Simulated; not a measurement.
# Zn8Al15SnO32 at 2 levels of theory: results, times and hardware

The system is a supercell of composition Zn8Al15SnO32. A run at the HSE06 level (56 atoms, 1×1×1 shifted k mesh) took 4.4 min, on 8 threads of an Intel Xeon Platinum 8259CL (Cascade Lake). Every run below took under five minutes.

Cell: 56 atoms, edges of 8.091 Å, angles of 90°, 9.46 Å³ per atom. Single point with forces, populations and analysis of states, run with an electronic-structure code. Settings: plane waves to 420 eV with PAW; a 1×1×1 shifted k mesh; spin-polarised; symmetry off. HSE06 took 4.4 min on 8 threads of an Intel Xeon Platinum 8259CL (Cascade Lake). Result: gap 1.64 eV, largest force 0.218 eV/Å, net moment 1.00 μB.

Starting cell: 56 atoms, edges of 8.091 Å, angles of 90°, 9.46 Å³ per atom. Its atoms' positions may differ from those above. Relaxation of the atoms, computed with an electronic-structure code. Further output: populations. Settings: plane waves to 420 eV with PAW; a 1×1×1 shifted k mesh; spin-polarised; symmetry off. PBEsol took 35 s on 8 threads of an Intel Xeon Platinum 8259CL (Cascade Lake). Result: gap 0.46 eV, net moment 1.00 μB.

The HSE06 run was launched with `dft run in.yaml --threads 8 --pin off --max-ram 13300MiB --runs-dir r --events-out ev --progress --plain`.

Each time is the wall time of a single run on a host shared with other jobs, which makes it rough. The program was a development build of December 2026, and later builds may differ in speed. With spin, its times can include a search for a lower state. Gaps lie between the cell's highest filled and lowest empty level on the k mesh. The 1×1×1 mesh is coarse, and a denser one would cost more. Results belong to these settings; their convergence is not shown here.
